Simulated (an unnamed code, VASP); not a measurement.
# How long does G₀W₀+BSE@PBE take for KBr?

The system is a crystal of composition KBr. A run at the G₀W₀+BSE@PBE level (2 atoms, 5×5×5 k mesh) took 3.3 min in VASP, with 4 MPI ranks on an Intel Xeon Platinum 8259CL (Cascade Lake).

Cell: 2 atoms, space group Fm-3m, edges of 4.670 Å, angles of 60°, 36.01 Å³ per atom. Single points, computed with the unnamed code. Settings: no spin polarisation.

| Method | Basis | k mesh | Gap (eV) | Pressure (GPa) | Correlation energy (eV/atom) | Notes |
| --- | --- | --- | --- | --- | --- | --- |
| PBE | PAW, 420 eV | 4×4×4 | 4.43 | 0.7 | – | also forces and stress |
| PBEsol | PAW, 420 eV | 4×4×4 | 4.28 | −0.4 | – | also forces and stress |
| r²SCAN | PAW, 500 eV | 6×6×6 | 5.07 | 0.0 | – | also forces, stress and bands on a path |
| HSE06 | PAW, 420 eV | 4×4×4 | 5.60 | 0.4 | – | also forces and stress |
| PBE0 | PAW, 420 eV | 4×4×4 | 6.31 | 0.4 | – | also forces, stress, bands on a path and fields on a grid |
| RPA@PBE | norm-conserving potentials, 850 eV | 4×4×4 | – | – | −12.256 | response to 425 eV, extrapolated; also fields on a grid |
| G₀W₀@HSE06 | PAW, 420 eV | 4×4×4 | 7.62 | – | – | 533 empty bands; screening to 220 eV; contour deformation |
| G₀W₀@PBE | PAW, 420 eV | 4×4×4 | 7.09 | – | – | 980 empty bands; screening to 300 eV; contour deformation |
| G₀W₀@r²SCAN | PAW, 500 eV | 4×4×4 | 7.38 | – | – | 533 empty bands; screening to 220 eV; contour deformation |

No ratio to PBE is drawn for the higher levels, because of different hardware or settings or a very short run. The gap is 1.17 eV wider with HSE06 than with PBE. The 7.62 eV of G₀W₀@HSE06 is a quasiparticle gap; its starting point has 5.60 eV.

Starting cell: 2 atoms, space group Fm-3m, edges of 4.667 Å, angles of 60°, 35.94 Å³ per atom. Relaxations of cell and atoms, run with VASP 6.6.1. Settings: plane waves to 600 eV with PAW (Br, K_sv); no spin polarisation.

| Method | k mesh | Relaxed volume (Å³/atom) | Gap (eV) | Wall time | Hardware |
| --- | --- | --- | --- | --- | --- |
| PBE | 7×7×7 | 37.75 | 4.31 | 82 s | 1 MPI rank, Intel Xeon Platinum 8488C (Sapphire Rapids) |
| r²SCAN | 7×7×7 | 36.08 | 5.07 | 4.4 min | 1 MPI rank, Intel Xeon Platinum 8488C (Sapphire Rapids) |
| HF | 4×4×4 | 40.48 | 11.64 | 64 min | 1 MPI rank, Intel Xeon Platinum 8259CL (Cascade Lake) |
| PBE0 | 4×4×4 | 37.05 | 6.24 | 30 min | 1 MPI rank, Intel Xeon Platinum 8488C (Sapphire Rapids) |

No ratio to PBE is drawn for r²SCAN or PBE0, because of different settings or possibly different numbers of steps. The cell relaxes to 36.08 Å³ per atom with r²SCAN, against 37.75 with PBE. The times of HF and PBE0 include a first step with PBE, which took 19 s and 17 s.

The cell is the same as at the start just above. Single points, run with VASP 6.6.1. Settings: a 5×5×5 k mesh.

| Method | Basis | Gap (eV) | Lowest direct exciton (eV) | Pressure (GPa) | Wall time | Hardware | Notes |
| --- | --- | --- | --- | --- | --- | --- | --- |
| PBE+SOC | PAW (Br, K_sv), 520 eV | – | – | 0.8 | 75 s | 1 MPI rank, AMD EPYC 7R13 (Zen 3) | noncollinear spin; also populations |
| G₀W₀+BSE@PBE | PAW (Br_GW, K_sv_GW), 250 eV | 6.86 | 5.88 | – | 3.3 min | 4 MPI ranks, Intel Xeon Platinum 8259CL (Cascade Lake) | 108 bands; screening to 160 eV; BSE over 6 filled and 8 empty bands; PRECFOCK = Fast in GW; no spin polarisation |

No ratio is drawn from the two times, since the runs differ in hardware and settings. The 6.86 eV of G₀W₀+BSE@PBE is a quasiparticle gap; its starting point has 4.43 eV. The exciton of G₀W₀+BSE@PBE is to be compared with that run's direct quasiparticle gap of 6.86 eV. Of the 3.3 min for G₀W₀+BSE@PBE, the GW step itself took 88 s and the BSE step took 1.7 min.

Each step of the G₀W₀+BSE@PBE run was launched with `mpirun -np 4 vasp_std > vasp.out`.

Each time is the wall time of a single run on a shared host, where other jobs can slow it. The unnamed code was a development build of December 2026. Gaps are read on the k mesh, which can miss the band edges. The results hold for the settings shown, and need not be converged.
